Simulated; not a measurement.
# What HF and r²SCAN cost for C4H6BNO

C4H6BNO (SMILES BC1(C#N)CCO1) has 13 atoms, and is taken here as neutral and with spin multiplicity 1. A run at the r²SCAN-D4/def2-SVP level (128 basis functions) finished in 2.6 s, on 2 threads of an Intel Xeon Platinum 8259CL (Cascade Lake). Every run below took under ten seconds.

Neighbour distances include: C–O 1.43 to 1.45 Å, C–N 1.14 Å, C–C 1.45 to 1.55 Å, B–C 1.58 Å. Single points, computed with an electronic-structure code. Each one ran with 2 threads of an Intel Xeon Platinum 8259CL (Cascade Lake).

| Method | Basis | Energy (hartree) | HOMO–LUMO gap (eV) | Wall time | Notes |
| --- | --- | --- | --- | --- | --- |
| r²SCAN-D4 | def2-SVP (128 functions) | −310.34452 | 3.57 | 2.6 s | no search from other starts |
| HF | STO-3G (41 functions) | −305.01481 | – | 0.38 s |  |

No ratio is drawn from the two times, since the runs differ in settings.

The r²SCAN-D4/def2-SVP run was launched with `dft run input.yaml --threads 2 --pin off --max-ram 5220MiB --events-out events.jsonl --progress --plain --runs-dir runs`.

Times are wall-clock times, each measured once on a host shared with other jobs, which makes it rough. The times of the program are those of a development build of December 2026. Unless noted, its times include a search for a lower state from other starts. Results belong to these settings; their convergence is not shown here.
